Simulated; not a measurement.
Timings for C3H4S: LDA, CCSD(T) and more

C3H4S (SMILES C=C=CS) has 8 atoms, and is taken here as neutral and with spin multiplicity 1. A run at the CCSD(T)/def2-TZVPP level (191 basis functions) finished in 41 s, on 2 threads of an Arm Neoverse V2. Every run below took under a minute.

Neighbour distances: C–S 1.76 Å, C–C 1.30 Å, S–H 1.34 Å, C–H 1.09 Å. Single points, computed with an electronic-structure code. Hardware for each run: 2 threads of an Arm Neoverse V2.

Method     Basis                       Energy (hartree)  Correlation energy (hartree)  HOMO–LUMO gap (eV)  Dipole (D)  Wall time  Notes
LDA        def2-TZVPP (191 functions)  −512.44105        –                             3.93                –           1.0 s
revPBE-D4  def2-TZVPP (191 functions)  −514.82222        –                             4.05                –           1.7 s
B97M-V     def2-TZVPP (191 functions)  −514.80746        –                             4.58                –           7.5 s
r²SCAN-D4  def2-TZVPP (191 functions)  −514.80570        –                             4.42                0.98        4.1 s      also forces
HSE06-D4   def2-TZVPP (191 functions)  −514.60923        –                             5.34                –           2.5 s
LC-ωPBE    def2-TZVPP (191 functions)  −514.69732        –                             11.04               –           2.1 s
PBE0-D4    def2-TZVPP (191 functions)  −514.62363        –                             6.12                –           2.2 s
PBE-QIDH   def2-TZVPP (191 functions)  −514.50824        –                             –                   –           4.1 s      8 frozen orbitals
MP2        def2-QZVPP (361 functions)  −514.15739        −0.69261                      –                   –           15 s       8 frozen orbitals
RPA@PBE    def2-TZVPP (191 functions)  −514.47952        −1.07396                      –                   –           3.9 s      8 frozen orbitals
CCSD(T)    def2-TZVPP (191 functions)  −514.16756        −0.71903                      –                   –           41 s       8 frozen orbitals

With matching settings and hardware, PBE-QIDH/def2-TZVPP took about 4.1 times as long as LDA/def2-TZVPP, RPA@PBE/def2-TZVPP about 3.9 times and CCSD(T)/def2-TZVPP about 41 times. No ratio to LDA/def2-TZVPP is drawn for r²SCAN-D4/def2-TZVPP or MP2/def2-QZVPP, since the runs differ in settings.

The CCSD(T)/def2-TZVPP run was launched with:
    dft run in.yaml --threads 2 --pin off --events-out ev --progress --plain --max-ram 4352MiB

Each time is the wall time of a single run on a host shared with other jobs, which makes it rough. The times of the program are those of a development build of December 2026. Unless noted, its times include a search for a lower state from other starts. The results hold for the settings shown, and need not be converged.
